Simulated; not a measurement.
# Sn5S5 at 3 levels of theory: results, times and hardware

Sn5S5 has 10 atoms, and is taken here as neutral and with spin multiplicity 1. A run at the PBE0-D4/def2-TZVP level (435 basis functions) took 37 s, on 4 threads of an Arm Neoverse V2, building on an earlier run. Every run below took under a minute.

Neighbour distances: Sn–Sn 2.96 Å, Sn–S 2.39 to 2.70 Å. Single points, computed with an electronic-structure code. Settings: def2-TZVP (435 functions); no search from other starts; core potential; started from an earlier run. Each one ran with 4 threads of an Arm Neoverse V2.

| Method | Energy (hartree) | HOMO–LUMO gap (eV) | Dipole (D) | Wall time | Notes |
| --- | --- | --- | --- | --- | --- |
| PBE-D4 | −3062.21231 | 1.81 | 2.62 | 14 s | also forces |
| r²SCAN-D4 | −3063.29266 | 2.04 | – | 31 s |  |
| PBE0-D4 | −3062.38130 | 3.20 | – | 37 s |  |

No ratio to PBE-D4 is drawn for r²SCAN-D4 or PBE0-D4, since the runs differ in settings.

The PBE0-D4 run was launched with `dft run in.yaml --threads 4 --pin off --events-out ev --progress --plain --max-ram 6963MiB`.

Times are wall-clock times, each measured once on a host shared with other jobs, which makes it rough. The program was a development build of December 2026, and later builds may differ in speed. Results belong to these settings; their convergence is not shown here.
